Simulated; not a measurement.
# How long does CCSD(T) take for AlH2TeOF?

AlH2TeOF (SMILES [OH][Al]([F])[TeH]) has 6 atoms, and is taken here as neutral and with spin multiplicity 1. A run at the CCSD(T)/def2-TZVPP level (182 basis functions) needed 94 s, on 2 threads of an Arm Neoverse V1.

Neighbour distances include: Al–Te 2.51 Å, Al–F 1.64 Å, Al–O 1.68 Å, Te–H 1.66 Å. Single points, computed with an electronic-structure code. Settings: core potential. Hardware for each run: 2 threads of an Arm Neoverse V1.

| Method | Basis | Energy (hartree) | Correlation energy (hartree) | HOMO–LUMO gap (eV) | Dipole (D) | Wall time | Notes |
| --- | --- | --- | --- | --- | --- | --- | --- |
| LDA | def2-TZVPP (182 functions) | −684.37139 | – | 4.09 | – | 1.2 s |  |
| BLYP-D4 | def2-TZVPP (182 functions) | −686.93169 | – | 4.06 | – | 2.0 s |  |
| B97M-V | def2-TZVPP (182 functions) | −686.85731 | – | 4.64 | – | 9.0 s |  |
| r²SCAN-D4 | def2-TZVPP (182 functions) | −686.99260 | – | 4.76 | 2.50 | 5.0 s | also forces |
| CAM-B3LYP-D4 | def2-TZVPP (182 functions) | −686.95146 | – | 8.11 | – | 3.7 s |  |
| HSE06-D4 | def2-TZVPP (182 functions) | −686.69657 | – | 5.26 | – | 3.4 s |  |
| PBE0-D4 | def2-TZVPP (182 functions) | −686.71186 | – | 6.02 | – | 3.0 s |  |
| PBE-QIDH | def2-TZVPP (182 functions) | −686.43988 | – | – | – | 6.0 s | 11 frozen orbitals |
| MP2 | def2-QZVPP (326 functions) | −685.91627 | −1.24131 | – | – | 15 s | 11 frozen orbitals |
| RPA@PBE | def2-TZVPP (182 functions) | −686.06029 | −1.45449 | – | – | 6.0 s | 11 frozen orbitals |
| CCSD(T) | def2-TZVPP (182 functions) | −685.70072 | −1.04361 | – | – | 94 s | 11 frozen orbitals |

At the same numerical settings on the same kind of machine, PBE-QIDH/def2-TZVPP took about 4.8 times as long as LDA/def2-TZVPP, RPA@PBE/def2-TZVPP about 4.8 times and CCSD(T)/def2-TZVPP about 75 times. No ratio to LDA/def2-TZVPP is drawn for r²SCAN-D4/def2-TZVPP or MP2/def2-QZVPP, since the runs differ in settings.

The CCSD(T)/def2-TZVPP run was launched with `dft run in.yaml --threads 2 --pin off --events-out ev --progress --plain --max-ram 4352MiB`.

Times are wall-clock times, each measured once on a shared host, where other jobs can slow it. The times of the program are those of a development build of December 2026. Unless noted, its times include a search for a lower state from other starts. Results belong to these settings; their convergence is not shown here.
